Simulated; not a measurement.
# How long does r²SCAN take for AlN2H3S?

AlN2H3S (SMILES [NH2][AlH][N]=S) has 7 atoms, and is taken here as neutral and with spin multiplicity 1. A run at the r²SCAN-D4/def2-SVP level (79 basis functions) needed 1.5 s, on 2 threads of an Arm Neoverse V2.

Neighbour distances: N–S 1.55 Å, Al–N 1.78 Å, Al–H 1.52 Å, N–H 1.01 Å. Single points, run with an electronic-structure code. Each run used 2 threads of an Arm Neoverse V2.
- r²SCAN-D4 (def2-SVP, 79 functions; no search from other starts): 1.5 s; energy −751.50648 hartree
- HF (STO-3G, 31 functions): 0.12 s; energy −741.37245 hartree

No cost ratio is given, since the runs differ in settings.

The r²SCAN-D4/def2-SVP run was launched with `dft run input.yaml --threads 2 --pin off --max-ram 4350MiB --events-out events.jsonl --progress --plain --runs-dir runs`.

Each time is the wall time of a single run on a host shared with other jobs, which makes it rough. The times of the program are those of a development build of December 2026. Unless noted, its times include a search for a lower state from other starts. The results hold for the settings shown, and need not be converged.
